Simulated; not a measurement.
# C6H10GeO6: results and run times by method

C6H10GeO6 (SMILES CC(=O)[O][GeH]([O]C(C)=O)[O]C(C)=O) has 23 atoms, and is taken here as neutral and with spin multiplicity 1. A run at the CCSD(T)/def2-TZVPP level (560 basis functions) took 85 s, on one NVIDIA H100 GPU and 11 threads of an AMD EPYC 7R13 (Zen 3). Every run below took under five minutes.

Neighbour distances include: Ge–O 1.79 to 1.81 Å, C–O 1.20 to 1.34 Å, C–C 1.49 to 1.50 Å, Ge–H 1.51 Å. Single points, computed with an electronic-structure code. Each one ran with one NVIDIA H100 GPU and 11 threads of an AMD EPYC 7R13 (Zen 3).

| Method | Basis | Energy (hartree) | Correlation energy (hartree) | HOMO–LUMO gap (eV) | Dipole (D) | Wall time | Notes |
| --- | --- | --- | --- | --- | --- | --- | --- |
| BLYP-D4 | def2-TZVPP (560 functions) | −2763.37228 | – | 5.08 | – | 3.0 s |  |
| revPBE-D4 | def2-TZVPP (560 functions) | −2763.12606 | – | 5.09 | – | 3.0 s |  |
| B97M-V | def2-TZVPP (560 functions) | −2762.92989 | – | 5.94 | – | 3.3 s |  |
| r²SCAN-D4 | def2-TZVPP (560 functions) | −2763.08940 | – | 5.68 | 1.42 | 3.3 s | also forces |
| HSE06-D4 | def2-TZVPP (560 functions) | −2762.40211 | – | 7.07 | – | 2.8 s |  |
| PBE0-D4 | def2-TZVPP (560 functions) | −2762.43556 | – | 7.86 | – | 2.4 s |  |
| r²SCANh-D4 | def2-TZVPP (560 functions) | −2763.03916 | – | 6.72 | – | 3.5 s |  |
| PBE-QIDH | def2-TZVPP (560 functions) | −2761.99411 | – | – | – | 4.0 s | 21 frozen orbitals |
| MP2 | def2-QZVPP (1073 functions) | −2761.13569 | −3.04187 | – | – | 7.0 s | 21 frozen orbitals |
| RPA@PBE | def2-TZVPP (560 functions) | −2761.87496 | −4.03943 | – | – | 4.1 s | 21 frozen orbitals |
| CCSD(T) | def2-TZVPP (560 functions) | −2760.77250 | −2.75165 | – | – | 85 s | 21 frozen orbitals |

No ratio to BLYP-D4/def2-TZVPP is drawn for the higher levels, because of different settings or a GPU on a shared host.

The CCSD(T)/def2-TZVPP run was launched with `dft run in.yaml --threads 11 --pin off --events-out ev --progress --plain --max-ram 174080MiB --backend cuda --devices 0, --max-vram 75GiB`.

Each time is the wall time of a single run on a host shared with other jobs, which makes it rough. The program was a development build of December 2026, and later builds may differ in speed. Unless noted, its times include a search for a lower state from other starts. Results belong to these settings; their convergence is not shown here.
